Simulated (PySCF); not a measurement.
# The cost of calculations on C10H14Ge

C10H14Ge (SMILES [GeH3][CH]1CCC1c1ccccc1) has 25 atoms, and is taken here as neutral and with spin multiplicity 1. An NMR calculation at the PBE0/pcSseg-1 level (281 basis functions) took 1.9 min in PySCF, on 2 threads of an AMD EPYC.

Neighbour distances: Ge–C 1.96 Å, C–C 1.39 to 1.57 Å, Ge–H 1.54 Å, C–H 1.09 to 1.10 Å. NMR calculations, run with PySCF 2.14.0 (with in-house routines). Settings: pcSseg-1 (281 functions); density fitting. Hardware for each run: 2 threads of an AMD EPYC.

| Method | Mean C shielding (ppm) | Mean H shielding (ppm) | HOMO–LUMO gap (eV) | Wall time | Notes |
| --- | --- | --- | --- | --- | --- |
| PBE | 86.1 | 26.76 | 4.83 | 2.6 min |  |
| PBE0 | 90.0 | 26.84 | 6.71 | 1.9 min | also field gradients |

No ratio is drawn from the two times, since the runs differ in settings.

Times are wall-clock times, each measured once on a host shared with other jobs, which makes it rough. The results hold for the settings shown, and need not be converged.
